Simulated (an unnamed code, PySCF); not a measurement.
# Timings for C2H6OSi: PBE, CCSD(T) and more

C2H6OSi (SMILES CC(=O)[SiH3]) has 10 atoms, and is taken here as neutral and with spin multiplicity 1. A run at the CCSD(T)/def2-TZVPP level (219 basis functions) needed 30 s in the unnamed code, on 2 threads of an Intel Xeon 6975P-C (Granite Rapids).

Neighbour distances include: Si–C 1.94 Å, C–O 1.21 Å, C–C 1.50 Å, Si–H 1.48 to 1.49 Å. Single points, computed with the unnamed code. Each one ran with 2 threads of an Intel Xeon 6975P-C (Granite Rapids).

| Method | Basis | Energy (hartree) | Correlation energy (hartree) | HOMO–LUMO gap (eV) | Dipole (D) | Wall time | Notes |
| --- | --- | --- | --- | --- | --- | --- | --- |
| LDA | def2-TZVPP (219 functions) | −442.12727 | – | 3.07 | – | 0.85 s |  |
| BLYP-D4 | def2-TZVPP (219 functions) | −444.54849 | – | 3.20 | – | 1.3 s |  |
| B97M-V | def2-TZVPP (219 functions) | −444.49117 | – | 3.81 | – | 4.6 s |  |
| r²SCAN-D4 | def2-TZVPP (219 functions) | −444.47434 | – | 3.59 | 2.45 | 2.5 s | also forces |
| HSE06-D4 | def2-TZVPP (219 functions) | −444.27382 | – | 4.91 | – | 2.0 s |  |
| PBE0-D4 | def2-TZVPP (219 functions) | −444.28915 | – | 5.70 | – | 1.7 s |  |
| r²SCAN0-D4 | def2-TZVPP (219 functions) | −444.44899 | – | 5.99 | – | 2.8 s |  |
| PBE-QIDH | def2-TZVPP (219 functions) | −444.17424 | – | – | – | 3.4 s | 8 frozen orbitals |
| MP2 | def2-QZVPP (421 functions) | −443.83199 | −0.73697 | – | – | 15 s | 8 frozen orbitals |
| RPA@PBE | def2-TZVPP (219 functions) | −444.18751 | −1.16221 | – | – | 3.1 s | 8 frozen orbitals |
| CCSD(T) | def2-TZVPP (219 functions) | −443.83571 | −0.75699 | – | – | 30 s | 8 frozen orbitals |

With matching settings and hardware, PBE-QIDH/def2-TZVPP took about 2.6 times as long as BLYP-D4/def2-TZVPP, RPA@PBE/def2-TZVPP about 2.4 times and CCSD(T)/def2-TZVPP about 23 times. No ratio to BLYP-D4/def2-TZVPP is drawn for r²SCAN-D4/def2-TZVPP or MP2/def2-QZVPP, since the runs differ in settings.

Another geometry was used too. Neighbour distances include: Si–C 1.94 Å, C–O 1.21 Å, C–C 1.50 Å, Si–H 1.49 to 1.50 Å. NMR calculations, computed with PySCF 2.14.0 (with in-house routines). Settings: density fitting. Hardware for each run: 1 thread of an Intel Xeon at 2.5 GHz.

| Method | Basis | Mean C shielding (ppm) | Mean H shielding (ppm) | HOMO–LUMO gap (eV) | Notes |
| --- | --- | --- | --- | --- | --- |
| PBE | pcSseg-2 (235 functions) | 34.4 | 27.93 | 3.15 |  |
| PBE0 | pcSseg-1 (105 functions) | 39.3 | 27.94 | 5.87 | continuum solvent, dimethylsulfoxide |

The CCSD(T)/def2-TZVPP run was launched with `dft run in.yaml --threads 2 --pin off --events-out ev --progress --plain --max-ram 4352MiB`.

Times are wall-clock times, each measured once on a shared host, where other jobs can slow it. The times of the unnamed code are those of a development build of December 2026. Unless noted, its times include a search for a lower state from other starts. The results hold for the settings shown, and need not be converged.
